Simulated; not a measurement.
What r²SCAN and CCSD(T) cost for C2H7BFO

C2H7BFO (SMILES CCB([OH2+])F) has 12 atoms, and is taken here with a charge of +1 and with spin multiplicity 1. A run at the CCSD(T)/def2-SVP level (105 basis functions) needed 10 s, on 2 threads of an Arm Neoverse V1.

Neighbour distances include: B–F 1.29 Å, B–O 1.49 Å, C–C 1.53 Å, B–C 1.53 Å. Single points, run with an electronic-structure code. Each one ran with 2 threads of an Arm Neoverse V1.

Method   Basis                       Energy (hartree)  Correlation energy (hartree)  HOMO–LUMO gap (eV)  Wall time  Notes
PBE0     def2-TZVPD (254 functions)  −279.96198        –                             8.75                8.7 s      also forces
MP2      def2-TZVPP (253 functions)  −279.68773        −0.92985                      –                   5.4 s      5 frozen orbitals
CCSD(T)  def2-SVP (105 functions)    −279.22511        −0.80065                      –                   10 s       5 frozen orbitals

No ratio to PBE0/def2-TZVPD is drawn for MP2/def2-TZVPP or CCSD(T)/def2-SVP, since the runs differ in settings.

Another geometry was used too. Neighbour distances include: B–F 1.29 Å, B–O 1.44 Å, C–C 1.54 Å, B–C 1.55 Å. Single point, computed with an electronic-structure code. Settings: def2-SVP (105 functions); no search from other starts. r²SCAN-D4 took 1.8 s on 2 threads of an Arm Neoverse V1. Result: energy −279.79450 hartree.

The CCSD(T)/def2-SVP run was launched with:
    dft run input.yaml --threads 2 --pin off --max-ram 4350MiB --events-out events.jsonl --progress --plain --runs-dir runs

Times are wall-clock times, each measured once on a host shared with other jobs, which makes it rough. The program was a development build of December 2026, and later builds may differ in speed. Unless noted, its times include a search for a lower state from other starts. The results hold for the settings shown, and need not be converged.
